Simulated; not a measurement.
# C2F2N2O2Ti at 8 levels of theory: results, times and hardware

C2F2N2O2Ti has 9 atoms, and is taken here with a charge of +1 and with spin multiplicity 2. A run at the CCSD(T)/def2-TZVPP level (312 basis functions) needed 6.4 min, on one NVIDIA H100 GPU and 2 threads of an AMD EPYC 7R13 (Zen 3). Every run below took under ten minutes.

Neighbour distances: Ti–F 1.74 Å, Ti–N 1.86 Å, C–O 1.16 Å, C–N 1.20 Å. Single points, computed with an electronic-structure code. Settings: unrestricted. Hardware for each run: one NVIDIA H100 GPU and 2 threads of an AMD EPYC 7R13 (Zen 3).

| Method | Basis | Energy (hartree) | Correlation energy (hartree) | Wall time | Notes |
| --- | --- | --- | --- | --- | --- |
| PBE-D4 | def2-TZVPP (312 functions) | −1384.69754 | – | 15 s |  |
| r²SCAN-D4 | def2-TZVPP (312 functions) | −1385.16841 | – | 26 s |  |
| B3LYP-D4 | def2-TZVPP (312 functions) | −1385.44642 | – | 12 s |  |
| PBE0-D4 | def2-TZVPP (312 functions) | −1384.65323 | – | 15 s |  |
| ωB97M-V | def2-TZVPP (312 functions) | −1385.20553 | – | 24 s |  |
| B2PLYP | def2-TZVPP (312 functions) | −1384.92136 | – | 33 s | 13 frozen orbitals |
| MP2 | def2-QZVPP (549 functions) | −1383.93130 | −2.14380 | 2.6 min | 13 frozen orbitals |
| CCSD(T) | def2-TZVPP (312 functions) | −1383.84625 | −2.09721 | 6.4 min | 13 frozen orbitals |

No ratio to PBE-D4/def2-TZVPP is drawn for the higher levels, because of different settings or searches for a lower state. ⟨S²⟩ of the unrestricted determinant reaches 0.92, against 0.75 for a pure spin state.

The CCSD(T)/def2-TZVPP run was launched with `dft run in.yaml --threads 2 --pin off --events-out ev --progress --plain --max-ram 32768MiB --backend cuda --devices 0, --max-vram 18GiB`.

Each time is the wall time of a single run on a shared host, where other jobs can slow it. Other jobs may have used the GPU too. The program was a development build of December 2026, and later builds may differ in speed. Unless noted, its times include a search for a lower state from other starts. The results hold for the settings shown, and need not be converged.
